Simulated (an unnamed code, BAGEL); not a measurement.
# Timings for C3H4ClF: HF and PBE0

C3H4ClF has 9 atoms, and is taken here with a charge of +1 and with spin multiplicity 2. A run at the PBE0/def2-TZVPD level (233 basis functions) needed 10 s in the unnamed code, on 2 threads of an Arm Neoverse V2. Every run below took under a minute.

Neighbour distances: C–Cl 1.75 Å, C–F 1.36 Å, C–C 1.35 to 1.50 Å, C–H 1.10 to 1.11 Å. Single point, run with the unnamed code. Settings: def2-TZVPD (233 functions); unrestricted. PBE0 took 10 s on 2 threads of an Arm Neoverse V2. Result: energy −676.11573 hartree.

Another geometry was used too. Neighbour distances: C–Cl 1.71 Å, C–F 1.35 Å, C–C 1.33 to 1.49 Å, C–H 1.08 to 1.09 Å. Single point, computed with BAGEL 1.2.2. Settings: cc-pVDZ (94 functions); restricted open-shell; density fitting with qzvpp-jkfit. HF took 3.3 s on 1 thread of an Arm Neoverse V2. Result: energy −674.53863 hartree.

The PBE0/def2-TZVPD run was launched with `dft run input.yaml --threads 2 --pin off --max-ram 4350MiB --events-out events.jsonl --progress --plain --runs-dir runs`.

Each time is the wall time of a single run on a shared host, where other jobs can slow it. The times of the unnamed code are those of a development build of December 2026. Unless noted, its times include a search for a lower state from other starts. The results hold for the settings shown, and need not be converged.
